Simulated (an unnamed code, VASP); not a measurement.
# The cost of calculations on BaFeO3

The system is a crystal of composition BaFeO3. A run at the r²SCAN+U level (10 atoms, 3×3×5 k mesh) finished in 9.3 min in VASP, with 4 MPI ranks on an Intel Xeon Platinum 8559C (Emerald Rapids).

Starting cell: 5 atoms, space group R3m, edges of 4.107 Å, angles of 90.1°, 13.85 Å³ per atom. Relaxation of cell and atoms, computed with the unnamed code. Further output: populations. Settings: plane waves to 420 eV with PAW; a 3×3×3 k mesh; spin-polarised; PBE. Result: relaxed volume 12.37 Å³/atom, no gap, net moment 3.53 μB.

Another cell: 10 atoms, space group R3m, edges of 5.636, 5.620 and 3.980 Å, angles of 90°, 89.8° and 90°, 12.61 Å³ per atom. Single point with forces, stress and populations, run with VASP 6.6.1. Settings: plane waves to 660 eV with PAW (Ba_sv, Fe, O); a 3×3×5 k mesh; spin-polarised; symmetry off. r²SCAN+U (U = 2.85 eV on Fe) took 9.3 min with 4 MPI ranks on an Intel Xeon Platinum 8559C (Emerald Rapids). Result: no gap, pressure 2.0 GPa, largest force 0.829 eV/Å, net moment 8.17 μB.

The forces show that the atoms are well away from equilibrium. The time of r²SCAN+U includes a first step with PBE, which took 3.8 min.

Each step of the r²SCAN+U run was launched with `mpirun -np 4 vasp_std > vasp.out`.

Each time is the wall time of a single run on a shared host, where other jobs can slow it. The 3×3×3 mesh is coarse, and a denser one would cost more. Results belong to these settings; their convergence is not shown here.
